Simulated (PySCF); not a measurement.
What HF and r²SCAN cost for LaNH3

LaNH3 has 5 atoms, and is taken here with a charge of +2 and with spin multiplicity 1. A run at the r²SCAN level (60 basis functions) took 2.6 s in PySCF, on 2 threads of an AMD EPYC 7R43 (Zen 3), building on an earlier run. Every run below took under ten seconds.

Neighbour distances: La–N 2.70 Å, N–H 1.03 Å. Single points with forces, computed with PySCF 2.14.0. Settings: La lcecp-0-SVP with ECP47, N def2-SVP, H def2-SVP (60 functions); density fitting; one f electron in the core, outside the multiplicity; started from an earlier run. Each run used 2 threads of an AMD EPYC 7R43 (Zen 3).

Method  Energy (hartree)  HOMO–LUMO gap (eV)  Wall time
r²SCAN  −82.04585         7.07                2.6 s
HF      −81.41390         14.28               0.90 s

No cost ratio is given, because of a start from an earlier run.

The r²SCAN run was launched with:
    OMP_NUM_THREADS=2 python run.py

Each time is the wall time of a single run on a shared host, where other jobs can slow it. Results belong to these settings; their convergence is not shown here.
